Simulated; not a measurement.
# CH2AlFSn: results and run times by method

CH2AlFSn (SMILES [F][AlH-]1[CH]=[Sn+]1) has 6 atoms, and is taken here as neutral and with spin multiplicity 1. A run at the CCSD(T)/def2-TZVP level (161 basis functions) finished in 14 s, on 2 threads of an Intel Xeon 6975P-C (Granite Rapids).

Neighbour distances include: Al–Sn 2.96 Å, Sn–C 2.03 Å, Al–F 1.74 Å, Al–C 1.87 Å. Single points, run with an electronic-structure code. Settings: core potential. Hardware for each run: 2 threads of an Intel Xeon 6975P-C (Granite Rapids).
- PBE0 (def2-TZVPD, 194 functions; also forces): 3.6 s; energy −595.73669 hartree, HOMO–LUMO gap 4.33 eV, dipole 1.08 D
- CCSD(T) (def2-TZVP, 161 functions; 11 frozen orbitals): 14 s; energy −594.67102 hartree, correlation energy −0.82872 hartree

No ratio is drawn from the two times, since the runs differ in settings.

The CCSD(T)/def2-TZVP run was launched with `dft run input.yaml --threads 2 --pin off --max-ram 4350MiB --events-out events.jsonl --progress --plain --runs-dir runs`.

Each time is the wall time of a single run on a shared host, where other jobs can slow it. The program was a development build of December 2026, and later builds may differ in speed. Unless noted, its times include a search for a lower state from other starts. Results belong to these settings; their convergence is not shown here.
